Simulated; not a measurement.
# The cost of calculations on C2H8FInO

C2H8FInO has 13 atoms, and is taken here with a charge of +1 and with spin multiplicity 2. A run at the RPA@r²SCAN/def2-SVPD level (182 basis functions) needed 82 s, on 4 threads of an Intel Xeon Platinum 8175M (Skylake). Every run below took under five minutes.

Neighbour distances include: In–F 2.05 Å, In–O 2.40 Å, In–C 2.13 to 2.14 Å, O–H 0.96 to 0.99 Å. Single point, run with an electronic-structure code. Settings: def2-SVPD (182 functions); unrestricted; core potential. RPA@r²SCAN (8 frozen orbitals) took 82 s on 4 threads of an Intel Xeon Platinum 8175M (Skylake). Result: energy −444.64124 hartree, correlation energy −1.26271 hartree.

Another geometry was used too. Neighbour distances include: In–F 2.06 Å, In–O 2.38 Å, In–C 2.14 to 2.15 Å, O–H 0.96 to 1.00 Å. Single point, run with an electronic-structure code. Settings: def2-SVPD (182 functions); unrestricted; core potential. PBE0 took 11 s on 2 threads of an Arm Neoverse V1. Result: energy −445.47203 hartree.

The RPA@r²SCAN run was launched with `dft run in.yaml --threads 4 --pin off --events-out ev --progress --plain --max-ram 11315MiB`.

Times are wall-clock times, each measured once on a shared host, where other jobs can slow it. The times of the program are those of a development build of December 2026. Unless noted, its times include a search for a lower state from other starts. The results hold for the settings shown, and need not be converged.
